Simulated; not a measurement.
# Mg3Co2C: results and run times by method

The system is a crystal of composition Mg3Co2C. A run at the r²SCAN level (12 atoms, 4×8×6 k mesh) finished in 9.0 min, on 1 thread of an Arm Neoverse V1.

Cell: 12 atoms, space group Pmma, edges of 7.487, 3.623 and 6.640 Å, angles of 90°, 15.01 Å³ per atom. Single points with forces, stress, bands on a path, DOS and populations, computed with an electronic-structure code. Settings: a 4×8×6 k mesh; no spin polarisation. Each run used 1 thread of an Arm Neoverse V1.

| Method | Basis | Gap (eV) | Pressure (GPa) | Largest force (eV/Å) | Wall time | Notes |
| --- | --- | --- | --- | --- | --- | --- |
| PBE | PAW, 420 eV | none | 0.0 | 0.001 | 5.1 min | also fields on a grid |
| r²SCAN | PAW, 500 eV | none | −2.6 | 0.178 | 9.0 min |  |

No ratio is drawn from the two times, since the runs differ in settings.

The r²SCAN run was launched with `dft run input.yaml --threads 1 --pin off --max-ram 2560MiB --backend cpu --events-out ev --progress --plain --runs-dir out`.

Times are wall-clock times, each measured once on a host shared with other jobs, which makes it rough. The program was a development build of December 2026, and later builds may differ in speed. The results hold for the settings shown, and need not be converged.
